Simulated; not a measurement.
# C4H8O2Si2 at 3 levels of theory: results, times and hardware

C4H8O2Si2 (SMILES C#C[Si]1(O)CC[SiH2]O1) has 16 atoms, and is taken here as neutral and with spin multiplicity 1. A run at the CCSD(T)/def2-SVP level (160 basis functions) took 54 s, on 4 threads of an Arm Neoverse V1. Every run below took under a minute.

Neighbour distances include: Si–O 1.66 to 1.69 Å, Si–C 1.84 to 1.91 Å, C–C 1.22 to 1.56 Å, Si–H 1.49 Å. Single points, computed with an electronic-structure code. Each one ran with 4 threads of an Arm Neoverse V1.
- MP2 (def2-TZVPP, 382 functions; 16 frozen orbitals): 19 s; energy −885.33437 hartree, correlation energy −1.34543 hartree
- CCSD(T) (def2-SVP, 160 functions; 16 frozen orbitals): 54 s; energy −884.58109 hartree, correlation energy −1.17648 hartree

No cost ratio is given, since the runs differ in settings.

Another geometry was used too. Neighbour distances include: Si–O 1.62 to 1.65 Å, Si–C 1.85 to 1.91 Å, C–C 1.20 to 1.54 Å, Si–H 1.46 Å. Single point, computed with an electronic-structure code. Settings: def2-SVP (160 functions); no search from other starts. r²SCAN-D4 took 2.6 s on 4 threads of an Arm Neoverse V1. Result: energy −886.11868 hartree.

The CCSD(T)/def2-SVP run was launched with `dft run input.yaml --threads 4 --pin off --max-ram 7830MiB --events-out events.jsonl --progress --plain --runs-dir runs`.

Times are wall-clock times, each measured once on a shared host, where other jobs can slow it. The times of the program are those of a development build of December 2026. Unless noted, its times include a search for a lower state from other starts. The results hold for the settings shown, and need not be converged.
